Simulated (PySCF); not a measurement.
What TPSS and M06-L cost for TmN3H6

TmN3H6 has 10 atoms, and is taken here with a charge of −1 and with spin multiplicity 1. A run at the M06-L level (103 basis functions) needed 11 s in PySCF, on 2 threads of an Arm Neoverse V1, building on an earlier run.

Neighbour distances: Tm–N 2.38 Å, N–H 1.02 Å. Single points with forces, computed with PySCF 2.14.0. Settings: Tm lcecp-0-SVP with ECP59, N def2-SVP, H def2-SVP (103 functions); density fitting; 13 f electrons in the core, outside the multiplicity; started from an earlier run. Each one ran with 2 threads of an Arm Neoverse V1.

Method  Energy (hartree)  HOMO–LUMO gap (eV)  Wall time
M06-L   −200.25531        2.22                11 s
TPSS    −200.28228        1.81                10 s

No cost ratio is given, because of a start from an earlier run. The highest filled level lies above zero in at least one run, where the extra charge is then held only by the finite basis.

The M06-L run was launched with:
    OMP_NUM_THREADS=2 python run.py

Times are wall-clock times, each measured once on a host shared with other jobs, which makes it rough. The results hold for the settings shown, and need not be converged.
